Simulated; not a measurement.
# How long does PBE0 take for B12?

B12 has 12 atoms, and is taken here as neutral and with spin multiplicity 1. A run at the PBE0-D4/def2-TZVP level (372 basis functions) took 7.5 s, on 4 threads of an Intel Xeon at 2.8 GHz. Every run below took under a minute.

Neighbour distances: B–B 1.62 to 1.68 Å. Single points, computed with an electronic-structure code. Settings: def2-TZVP (372 functions); no search from other starts. Hardware for each run: 4 threads of an Intel Xeon at 2.8 GHz.
- PBE-D4 (started from an earlier run): 4.9 s; energy −297.56967 hartree, HOMO–LUMO gap 1.40 eV
- PBE0-D4: 7.5 s; energy −297.60500 hartree, HOMO–LUMO gap 3.15 eV
- r²SCAN0-D4 (started from an earlier run): 11 s; energy −297.79174 hartree, HOMO–LUMO gap 3.32 eV

No ratio to PBE-D4 is drawn for PBE0-D4 or r²SCAN0-D4, because of different settings or a start from an earlier run.

The PBE0-D4 run was launched with `dft run in.yaml --threads 4 --pin off --events-out ev --progress --plain --max-ram 6963MiB`.

Times are wall-clock times, each measured once on a shared host, where other jobs can slow it. The program was a development build of December 2026, and later builds may differ in speed. Results belong to these settings; their convergence is not shown here.
